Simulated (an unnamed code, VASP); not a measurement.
# CaIn15P15 at 3 levels of theory: results, times and hardware

The system is a supercell of composition CaIn15P15. A run at the HSE06 level (31 atoms, 1×1×1 shifted k mesh) needed 62 min in VASP, with 1 MPI rank on an AMD EPYC 7R13 (Zen 3).

Cell: 31 atoms, edges of 10.233 Å, angles of 109.5°, 26.61 Å³ per atom. Single points with forces and stress, run with VASP 6.6.1. Settings: plane waves to 400 eV with PAW (Ca_sv, In_d, P); no spin polarisation.
- PBE (1×1×1 mesh): 2.4 min with 1 MPI rank on an AMD EPYC (Zen 5); gap 1.27 eV, pressure 1.1 GPa, largest force 0.197 eV/Å
- HSE06 (1×1×1 shifted mesh; PRECFOCK = Fast; also fields on a grid): 62 min with 1 MPI rank on an AMD EPYC 7R13 (Zen 3); gap 1.99 eV, pressure −1.0 GPa, largest force 0.257 eV/Å

No ratio is drawn from the two times, since the runs differ in hardware and settings. The time of HSE06 includes a first step with PBE, which took 8.0 min.

The cell is the same as above. Single points with forces, run with the unnamed code. Settings: a 1×1×1 shifted k mesh; no spin polarisation. Each one ran with 8 threads of an Intel Xeon 6975P-C (Granite Rapids).
- PBE (plane waves to 550 eV with PAW (an earlier set)): gap 1.37 eV, largest force 0.035 eV/Å
- r²SCAN (plane waves to 500 eV with PAW (an earlier set)): gap 1.56 eV, largest force 0.137 eV/Å

Each step of the HSE06 run was launched with `mpirun -np 1 vasp_std > vasp.out`.

Each time is the wall time of a single run on a host shared with other jobs, which makes it rough. The unnamed code was a development build of December 2026. Gaps lie between the cell's highest filled and lowest empty level on the k mesh. The 1×1×1 mesh is coarse, and a denser one would cost more. The results hold for the settings shown, and need not be converged.
